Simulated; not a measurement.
# Timings for Mg3ZnO4: PBEsol and HSE06

The system is a periodic cell of composition Mg3ZnO4. A run at the HSE06 level (64 atoms, 1×1×1 k mesh) needed 8.4 s, on one NVIDIA GB200 GPU and 8 threads of an Arm Neoverse V2. Every run below took under ten seconds.

Cell: 64 atoms, space group P1, edges of 8.455 Å, angles of 90°, 9.44 Å³ per atom. Single point with forces, populations and analysis of states, run with an electronic-structure code. Settings: plane waves to 420 eV with PAW; a 1×1×1 k mesh; no spin polarisation. HSE06 took 8.4 s on one NVIDIA GB200 GPU and 8 threads of an Arm Neoverse V2. Result: gap 4.85 eV, largest force 0.090 eV/Å.

Starting cell: 64 atoms, space group P1, edges of 8.454 Å, angles of 90°, 9.44 Å³ per atom. Relaxation of the atoms and part of the cell, run with an electronic-structure code. Further output: populations. Settings: plane waves to 420 eV with PAW; a 1×1×1 shifted k mesh; no spin polarisation; symmetry off. PBEsol took 4.8 s on one NVIDIA GB200 GPU and 8 threads of an Arm Neoverse V2. Result: relaxed volume 9.44 Å³/atom, gap 4.10 eV.

The HSE06 run was launched with `dft run in.yaml --threads 8 --pin off --max-ram 118750MiB --runs-dir r --events-out ev --progress --plain --backend cuda --devices 0, --max-vram 170GiB`.

Each time is the wall time of a single run on a shared host, where other jobs can slow it. Other jobs may have used the GPU too. The program was a development build of December 2026, and later builds may differ in speed. Gaps are read on the k mesh, which can miss the band edges. The 1×1×1 mesh is coarse, and a denser one would cost more. The results hold for the settings shown, and need not be converged.
